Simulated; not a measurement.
# Ti14BSi32: results and run times by method

The system is a supercell of composition Ti14BSi32. A run at the r²SCAN level (47 atoms, 2×2×2 k mesh) took 5.9 s, on one NVIDIA H100 GPU and 2 threads of an AMD EPYC 7R13 (Zen 3). Every run below took under ten seconds.

Cell: 47 atoms, edges of 9.568, 9.568 and 9.814 Å, angles of 104.3°, 104.3° and 119.7°, 14.48 Å³ per atom. Single points with forces, computed with an electronic-structure code. Settings: a 2×2×2 k mesh; no spin polarisation. Each one ran with one NVIDIA H100 GPU and 2 threads of an AMD EPYC 7R13 (Zen 3).
- LDA (plane waves to 420 eV with PAW (an earlier set)): 4.1 s; no gap, largest force 0.203 eV/Å
- PBEsol (plane waves to 420 eV with PAW (an earlier set)): 4.4 s; no gap, largest force 0.090 eV/Å
- r²SCAN (plane waves to 500 eV with PAW (an earlier set)): 5.9 s; no gap, largest force 0.196 eV/Å

No ratio to LDA is drawn for r²SCAN, since the runs differ in settings.

Times are wall-clock times, each measured once on a host shared with other jobs, which makes it rough. Other jobs may have used the GPU too. The times of the program are those of a development build of December 2026. Results belong to these settings; their convergence is not shown here.
